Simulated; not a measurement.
# CH4BFO: results and run times by method

CH4BFO has 8 atoms, and is taken here as neutral and with spin multiplicity 1. A run at the CCSD(T)/def2-TZVPP level (180 basis functions) finished in 36 s, on 2 threads of an Intel Xeon Platinum 8488C (Sapphire Rapids). Every run below took under five minutes.

Neighbour distances include: B–F 1.32 Å, C–O 1.41 Å, B–O 1.34 Å, C–H 1.09 Å. Single points, run with an electronic-structure code. Hardware for each run: 2 threads of an Intel Xeon Platinum 8488C (Sapphire Rapids).

| Method | Basis | Energy (hartree) | Correlation energy (hartree) | HOMO–LUMO gap (eV) | Wall time | Notes |
| --- | --- | --- | --- | --- | --- | --- |
| LDA | def2-TZVPP (180 functions) | −238.78614 | – | – | 0.85 s |  |
| PBE-D4 | def2-TZVPP (180 functions) | −240.35325 | – | – | 2.0 s |  |
| B97M-V | def2-TZVPP (180 functions) | −240.57759 | – | – | 4.7 s |  |
| r²SCAN-D4 | def2-TZVPP (180 functions) | −240.50550 | – | – | 2.8 s |  |
| HF | STO-3G (24 functions) | −236.09073 | – | – | 0.25 s |  |
| B3LYP-D4 | def2-TZVPP (180 functions) | −240.64387 | – | – | 1.9 s |  |
| PBE0-D4 | def2-TZVPP (180 functions) | −240.36634 | – | 9.69 | 2.7 s |  |
| ωB97M-V | def2-TZVPP (180 functions) | −240.54360 | – | – | 4.0 s |  |
| PBE-QIDH | def2-TZVPP (180 functions) | −240.33443 | – | – | 2.7 s | 4 frozen orbitals |
| MP2 | def2-QZVPP (348 functions) | −240.21838 | −0.81802 | – | 22 s | 4 frozen orbitals |
| RPA@PBE | def2-TZVPP (180 functions) | −240.54526 | −1.20198 | – | 2.9 s | 4 frozen orbitals |
| CCSD(T) | def2-TZVPP (180 functions) | −240.19470 | −0.80580 | – | 36 s | 4 frozen orbitals |

At the same numerical settings on the same kind of machine, PBE-QIDH/def2-TZVPP took about 1.3 times as long as PBE-D4/def2-TZVPP, RPA@PBE/def2-TZVPP about 1.4 times and CCSD(T)/def2-TZVPP about 18 times. No ratio to PBE-D4/def2-TZVPP is drawn for MP2/def2-QZVPP, since the runs differ in settings.

Another geometry was used too. Neighbour distances include: C–O 1.41 Å, B–F 1.32 Å, B–O 1.34 Å, C–H 1.09 Å. Single points, computed with an electronic-structure code. Each run used 1 thread of an Arm Neoverse N1.

| Method | Basis | Energy (hartree) | Correlation energy (hartree) | HOMO–LUMO gap (eV) | Dipole (D) | Wall time | Notes |
| --- | --- | --- | --- | --- | --- | --- | --- |
| PBE | pcseg-2 (176 functions) | −240.35017 | – | 7.10 | 2.49 | 43 s | also forces |
| CCSDTQ | STO-6G (24 functions) | −238.68897 | −0.19726 | – | – | 89 s | 4 frozen orbitals; scalar-relativistic; low accuracy setting |

No cost ratio is given, since the runs differ in settings.

Neighbour distances at the start include: C–O 1.39 Å, B–F 1.52 Å, B–O 1.45 Å, C–H 1.09 to 1.19 Å. Geometry optimisations, run with an electronic-structure code. Settings: def2-SVP (76 functions).

| Method | Energy (hartree) | Dipole (D) | Wall time | Hardware |
| --- | --- | --- | --- | --- |
| r²SCAN-D4 | −240.21534 | 2.52 | 76 s | 1 thread, Intel Xeon at 2.5 GHz (Skylake/Cascade Lake) |
| PBE0 | −240.08010 | 2.53 | 37 s | 1 thread, Arm Neoverse V1 |

No cost ratio is given, since the runs differ in hardware.

The CCSD(T)/def2-TZVPP run was launched with `dft run in.yaml --threads 2 --pin off --events-out ev --progress --plain --max-ram 4352MiB`.

Each time is the wall time of a single run on a host shared with other jobs, which makes it rough. The program was a development build of December 2026, and later builds may differ in speed. Unless noted, its times include a search for a lower state from other starts. The results hold for the settings shown, and need not be converged.
